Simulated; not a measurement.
# The cost of calculations on CH3BNaSe

CH3BNaSe has 7 atoms, and is taken here with a charge of −1 and with spin multiplicity 1. A run at the CCSD(T)/def2-SVPD level (123 basis functions) took 31 s, on 2 threads of an Arm Neoverse V1. Every run below took under a minute.

Neighbour distances include: Na–Se 2.70 Å, B–Se 2.04 Å, Na–C 2.46 Å, Na–B 2.62 Å. Single points, computed with an electronic-structure code. Hardware for each run: 2 threads of an Arm Neoverse V1.

| Method | Basis | Energy (hartree) | Correlation energy (hartree) | HOMO–LUMO gap (eV) | Wall time | Notes |
| --- | --- | --- | --- | --- | --- | --- |
| PBE0 | def2-TZVPD (193 functions) | −2628.23469 | – | 1.94 | 8.7 s | also forces |
| MP2 | def2-TZVPPD (217 functions) | −2626.81323 | −0.74765 | – | 6.6 s | 12 frozen orbitals |
| CCSD(T) | def2-SVPD (123 functions) | −2626.19909 | −0.55244 | – | 31 s | 12 frozen orbitals |

No ratio to PBE0/def2-TZVPD is drawn for MP2/def2-TZVPPD or CCSD(T)/def2-SVPD, since the runs differ in settings.

The CCSD(T)/def2-SVPD run was launched with `dft run input.yaml --threads 2 --pin off --max-ram 4350MiB --events-out events.jsonl --progress --plain --runs-dir runs`.

Each time is the wall time of a single run on a shared host, where other jobs can slow it. The times of the program are those of a development build of December 2026. Unless noted, its times include a search for a lower state from other starts. Results belong to these settings; their convergence is not shown here.
